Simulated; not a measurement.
# LuGdCu2 at 2 levels of theory: results, times and hardware

The system is a crystal of composition LuGdCu2. A relaxation of cell and atoms at the r²SCAN level (4 atoms, 12×12×12 k mesh) finished in 8.7 min, on 1 thread of an Arm Neoverse V1. Every run below took under ten minutes.

Starting cell: 4 atoms, space group Fm-3m, edges of 4.841 Å, angles of 60°, 20.05 Å³ per atom. Relaxations of cell and atoms, run with an electronic-structure code. Further output: populations. Settings: a 12×12×12 k mesh; spin-polarised.

| Method | Basis | Relaxed volume (Å³/atom) | Gap (eV) | Net moment (μB) | Wall time | Hardware |
| --- | --- | --- | --- | --- | --- | --- |
| PBE | PAW, 420 eV | 20.65 | none | 7.08 | 3.8 min | 1 thread, Intel Xeon Platinum 8259CL (Cascade Lake) |
| r²SCAN | PAW, 500 eV | 20.13 | none | 7.23 | 8.7 min | 1 thread, Arm Neoverse V1 |

No ratio is drawn from the two times, since the runs differ in hardware and settings.

The r²SCAN run was launched with `dft run input.yaml --threads 1 --pin off --max-ram 2560MiB --backend cpu --events-out ev --progress --plain --runs-dir out`.

Times are wall-clock times, each measured once on a shared host, where other jobs can slow it. The program was a development build of December 2026, and later builds may differ in speed. With spin, its times can include a search for a lower state. Some runs may not have reached the lowest state. Results belong to these settings; their convergence is not shown here.
